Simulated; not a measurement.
How long does r²SCAN take for SiS2?

The system is a crystal of composition SiS2. A relaxation of cell and atoms at the r²SCAN+rVV10 level (6 atoms, 8×8×8 k mesh) took 59 s, on 2 threads of an Arm Neoverse V2.

Starting cell: 6 atoms, space group I4_1/amd, edges of 6.071 Å, angles of 134.6°, 134.6° and 66.1°, 18.59 Å³ per atom. Relaxation of cell and atoms, computed with an electronic-structure code. Settings: plane waves to 500 eV with PAW; an 8×8×8 k mesh; no spin polarisation. r²SCAN+rVV10 took 59 s on 2 threads of an Arm Neoverse V2. Result: relaxed volume 18.64 Å³/atom, gap 1.17 eV.

Starting cell: 6 atoms, space group P1, edges of 5.995, 6.163 and 6.048 Å, angles of 135.1°, 133.9° and 65.2°, 18.74 Å³ per atom. Relaxation of cell and atoms, computed with an electronic-structure code. Further output: fields on a grid. Settings: plane waves to 420 eV with PAW; a 6×6×6 k mesh; no spin polarisation. PBEsol took 2.7 min on 2 threads of an Arm Neoverse V2. Result: relaxed volume 21.71 Å³/atom, gap 2.90 eV.

The r²SCAN+rVV10 run was launched with:
    dft run input.yaml --threads 2 --pin off --max-ram 2211MiB --backend cpu --events-out ev --progress --plain --runs-dir out

Each time is the wall time of a single run on a shared host, where other jobs can slow it. The program was a development build of December 2026, and later builds may differ in speed. Gaps are read on the k mesh, which can miss the band edges. The results hold for the settings shown, and need not be converged.
